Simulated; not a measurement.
# Timings for C8H4N2: PBE, CCSD(T) and more

C8H4N2 has 14 atoms, and is taken here with a charge of +1 and with spin multiplicity 2. A run at the CCSD(T)/def2-TZVPP level (366 basis functions) finished in 4.3 min, on one NVIDIA H100 GPU and 2 threads of an AMD EPYC 7R13 (Zen 3). Every run below took under five minutes.

Neighbour distances: C–N 1.15 Å, C–C 1.38 to 1.43 Å, C–H 1.08 Å. Single points, run with an electronic-structure code. Settings: unrestricted. Each one ran with one NVIDIA H100 GPU and 2 threads of an AMD EPYC 7R13 (Zen 3).

| Method | Basis | Energy (hartree) | Correlation energy (hartree) | Wall time | Notes |
| --- | --- | --- | --- | --- | --- |
| PBE-D4 | def2-TZVPP (366 functions) | −416.02191 | – | 18 s |  |
| r²SCAN-D4 | def2-TZVPP (366 functions) | −416.28468 | – | 23 s |  |
| B3LYP-D4 | def2-TZVPP (366 functions) | −416.54320 | – | 13 s |  |
| PBE0-D4 | def2-TZVPP (366 functions) | −416.02667 | – | 11 s |  |
| ωB97M-V | def2-TZVPP (366 functions) | −416.37512 | – | 33 s |  |
| B2PLYP | def2-TZVPP (366 functions) | −416.17468 | – | 25 s | 10 frozen orbitals |
| MP2 | def2-QZVPP (690 functions) | −415.59107 | −1.59432 | 25 s | 10 frozen orbitals |
| CCSD(T) | def2-TZVPP (366 functions) | −415.61899 | −1.63841 | 4.3 min | 10 frozen orbitals |

No ratio to PBE-D4/def2-TZVPP is drawn for the higher levels, because of different settings or searches for a lower state. ⟨S²⟩ of the unrestricted determinant reaches 1.20, against 0.75 for a pure spin state.

The CCSD(T)/def2-TZVPP run was launched with `dft run in.yaml --threads 2 --pin off --events-out ev --progress --plain --max-ram 32768MiB --backend cuda --devices 0, --max-vram 18GiB`.

Each time is the wall time of a single run on a host shared with other jobs, which makes it rough. Other jobs may have used the GPU too. The times of the program are those of a development build of December 2026. Unless noted, its times include a search for a lower state from other starts. Results belong to these settings; their convergence is not shown here.
